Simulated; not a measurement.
# How long does HSE06 take for Al48BiO71?

The system is a supercell of composition Al48BiO71. A run at the HSE06 level (120 atoms, 1×1×1 shifted k mesh) finished in 77 s, on one NVIDIA H100 GPU and 4 threads of an AMD EPYC 7R13 (Zen 3). Every run below took under five minutes.

Cell: 120 atoms, edges of 9.548, 9.548 and 13.014 Å, angles of 90°, 90° and 120°, 8.56 Å³ per atom. Single points with forces, populations and analysis of states, run with an electronic-structure code. Settings: a 1×1×1 shifted k mesh; spin-polarised; symmetry off. Each run used one NVIDIA H100 GPU and 4 threads of an AMD EPYC 7R13 (Zen 3).
- LDA (plane waves to 420 eV with PAW): 7.7 s; gap 0.44 eV, largest force 0.173 eV/Å, net moment 1.00 μB
- PBE (plane waves to 420 eV with PAW): 6.5 s; gap 0.70 eV, largest force 0.089 eV/Å, net moment 1.00 μB
- r²SCAN (plane waves to 500 eV with PAW): 13 s; gap 1.24 eV, largest force 0.229 eV/Å, net moment 1.00 μB
- HSE06 (plane waves to 420 eV with PAW): 77 s; gap 1.77 eV, largest force 0.231 eV/Å, net moment 1.00 μB

No ratio to PBE is drawn for r²SCAN or HSE06, because of different settings or searches for a lower state. From PBE to HSE06 the gap goes from 0.70 to 1.77 eV.

Starting cell: 120 atoms, edges of 9.548, 9.548 and 13.014 Å, angles of 90°, 90° and 120°, 8.56 Å³ per atom. Its atoms' positions may differ from those above. Relaxation of the atoms, computed with an electronic-structure code. Further output: populations and analysis of states. Settings: plane waves to 420 eV with PAW; a 1×1×1 shifted k mesh; spin-polarised; symmetry off. HSE06 took 86 s on one NVIDIA GB200 GPU and 8 threads of an Arm Neoverse V2. Result: gap 1.78 eV, net moment 1.00 μB.

The HSE06 (single point) run was launched with `dft run in.yaml --threads 4 --pin off --max-ram 42750MiB --runs-dir r --events-out ev --progress --plain --backend cuda --devices 0, --max-vram 37GiB`.

Each time is the wall time of a single run on a host shared with other jobs, which makes it rough. Other jobs may have used the GPU too. The times of the program are those of a development build of December 2026. With spin, its times can include a search for a lower state. Gaps lie between the cell's highest filled and lowest empty level on the k mesh. The 1×1×1 mesh is coarse, and a denser one would cost more. Results belong to these settings; their convergence is not shown here.
